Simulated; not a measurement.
# What LDA and CCSD(T) cost for CH3B2Br

CH3B2Br (SMILES BrB1BC1) has 7 atoms, and is taken here as neutral and with spin multiplicity 1. A run at the CCSD(T)/def2-TZVPP level (183 basis functions) finished in 84 s, on 2 threads of an Arm Neoverse V1.

Neighbour distances include: B–Br 1.90 Å, B–C 1.47 to 1.60 Å, B–B 1.53 Å, C–H 1.09 to 1.13 Å. Single points, run with an electronic-structure code. Each run used 2 threads of an Arm Neoverse V1.

| Method | Basis | Energy (hartree) | Correlation energy (hartree) | HOMO–LUMO gap (eV) | Dipole (D) | Wall time | Notes |
| --- | --- | --- | --- | --- | --- | --- | --- |
| LDA | def2-TZVPP (183 functions) | −2659.25448 | – | 4.36 | – | 1.4 s |  |
| revPBE-D4 | def2-TZVPP (183 functions) | −2663.51888 | – | 4.53 | – | 2.5 s |  |
| B97M-V | def2-TZVPP (183 functions) | −2663.31418 | – | 5.16 | – | 12 s |  |
| r²SCAN-D4 | def2-TZVPP (183 functions) | −2663.67615 | – | 5.00 | 1.95 | 6.5 s | also forces |
| HSE06-D4 | def2-TZVPP (183 functions) | −2663.33173 | – | 5.91 | – | 3.8 s |  |
| PBE0-D4 | def2-TZVPP (183 functions) | −2663.33365 | – | 6.69 | – | 3.5 s |  |
| r²SCAN0-D4 | def2-TZVPP (183 functions) | −2663.66800 | – | 6.99 | – | 6.5 s |  |
| PBE-QIDH | def2-TZVPP (183 functions) | −2663.00205 | – | – | – | 6.5 s | 12 frozen orbitals |
| MP2 | def2-QZVPP (350 functions) | −2662.40626 | −0.98726 | – | – | 22 s | 12 frozen orbitals |
| RPA@PBE | def2-TZVPP (183 functions) | −2662.35731 | −1.03091 | – | – | 6.0 s | 12 frozen orbitals |
| CCSD(T) | def2-TZVPP (183 functions) | −2662.06523 | −0.69943 | – | – | 84 s | 12 frozen orbitals |

On like hardware and at like settings, PBE-QIDH/def2-TZVPP took about 4.5 times as long as LDA/def2-TZVPP, RPA@PBE/def2-TZVPP about 4.1 times and CCSD(T)/def2-TZVPP about 58 times. No ratio to LDA/def2-TZVPP is drawn for r²SCAN-D4/def2-TZVPP or MP2/def2-QZVPP, since the runs differ in settings.

The CCSD(T)/def2-TZVPP run was launched with `dft run in.yaml --threads 2 --pin off --events-out ev --progress --plain --max-ram 4352MiB`.

Each time is the wall time of a single run on a host shared with other jobs, which makes it rough. The program was a development build of December 2026, and later builds may differ in speed. Unless noted, its times include a search for a lower state from other starts. Results belong to these settings; their convergence is not shown here.
